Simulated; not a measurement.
# What PBEsol and HSE06 cost for FeSi95C96

The system is a supercell of composition FeSi95C96 with a charge of −1 per cell. A run at the HSE06 level (192 atoms, 1×1×1 shifted k mesh) needed 11 min, on one NVIDIA GB300 GPU and 8 threads of an Arm Neoverse V2.

Cell: 192 atoms, edges of 12.312, 15.994 and 10.076 Å, angles of 90°, 10.33 Å³ per atom. Single point with forces, populations and analysis of states, run with an electronic-structure code. Settings: plane waves to 420 eV with PAW; a 1×1×1 shifted k mesh; spin-polarised; symmetry off. HSE06 took 11 min on one NVIDIA GB300 GPU and 8 threads of an Arm Neoverse V2. Result: largest force 0.912 eV/Å.

At one k point in this cell, the results of HSE06 may be off. The forces show that the atoms are well away from equilibrium.

Starting cell: 192 atoms, edges of 12.312, 15.994 and 10.076 Å, angles of 90°, 10.33 Å³ per atom. Its atoms' positions may differ from those above. Relaxation of the atoms, computed with an electronic-structure code. Further output: populations. Settings: plane waves to 420 eV with PAW; a 1×1×1 shifted k mesh; spin-polarised; symmetry off. PBEsol took 49 s on one NVIDIA GB300 GPU and 8 threads of an Arm Neoverse V2. Result: gap 0.19 eV, net moment 1.00 μB.

The HSE06 run was launched with `dft run in.yaml --threads 8 --pin off --max-ram 118750MiB --runs-dir r --events-out ev --progress --plain --backend cuda --devices 0,`.

Each time is the wall time of a single run on a host shared with other jobs, which makes it rough. Other jobs may have used the GPU too. The program was a development build of December 2026, and later builds may differ in speed. With spin, its times can include a search for a lower state. Gaps lie between the cell's highest filled and lowest empty level on the k mesh. Results belong to these settings; their convergence is not shown here.
